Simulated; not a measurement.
# Timings for CH4LiMgN: PBE, CCSD(T) and more

CH4LiMgN (SMILES [Li][Mg][NH]C) has 8 atoms, and is taken here as neutral and with spin multiplicity 1. A run at the CCSD(T)/def2-TZVPP level (169 basis functions) finished in 46 s, on 2 threads of an Arm Neoverse V2. Every run below took under a minute.

Neighbour distances include: Mg–N 1.92 Å, Li–Mg 2.76 Å, C–N 1.44 Å, N–H 1.01 Å. Single points, run with an electronic-structure code. Settings: def2-TZVPP (169 functions). Each run used 2 threads of an Arm Neoverse V2.
- PBE-D4: 1.5 s; energy −302.62464 hartree
- r²SCAN-D4: 3.5 s; energy −302.80066 hartree
- B3LYP-D4: 1.9 s; energy −302.93378 hartree
- PBE0-D4: 2.7 s; energy −302.65642 hartree, HOMO–LUMO gap 3.38 eV
- ωB97M-V: 7.5 s; energy −302.82153 hartree
- CCSD(T) (3 frozen orbitals): 46 s; energy −302.42134 hartree, correlation energy −0.68704 hartree

On like hardware and at like settings, r²SCAN-D4 took about 2.3 times as long as PBE-D4, ωB97M-V about 5.0 times and CCSD(T) about 31 times.

The CCSD(T) run was launched with `dft run in.yaml --threads 2 --pin off --events-out ev --progress --plain --max-ram 4352MiB`.

Each time is the wall time of a single run on a host shared with other jobs, which makes it rough. The times of the program are those of a development build of December 2026. Unless noted, its times include a search for a lower state from other starts. Results belong to these settings; their convergence is not shown here.
